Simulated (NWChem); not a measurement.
# The cost of calculations on C2H5Se

C2H5Se (SMILES [CH2-][Se]C) has 8 atoms, and is taken here with a charge of −1 and with spin multiplicity 1. A run at the B3LYP/6-31G* level (75 basis functions) needed 28 s in NWChem, on 1 thread of an Intel Xeon 6975P-C (Granite Rapids). Every run below took under a minute.

Neighbour distances: C–Se 1.90 to 2.01 Å, C–H 1.09 to 1.11 Å. Single points with forces, run with NWChem 7.3.0. Hardware for each run: 1 thread of an Intel Xeon 6975P-C (Granite Rapids).
- HF (3-21G, 50 functions): 2.9 s; energy −2466.58576 hartree, HOMO–LUMO gap 11.63 eV
- B3LYP (6-31G*, 75 functions; Cartesian functions): 28 s; energy −2480.45065 hartree

No cost ratio is given, since the runs differ in settings.

The B3LYP/6-31G* run was launched with `nwchem c2h5se.nw > c2h5se.out`.

Times are wall-clock times, each measured once on a shared host, where other jobs can slow it. The results hold for the settings shown, and need not be converged.
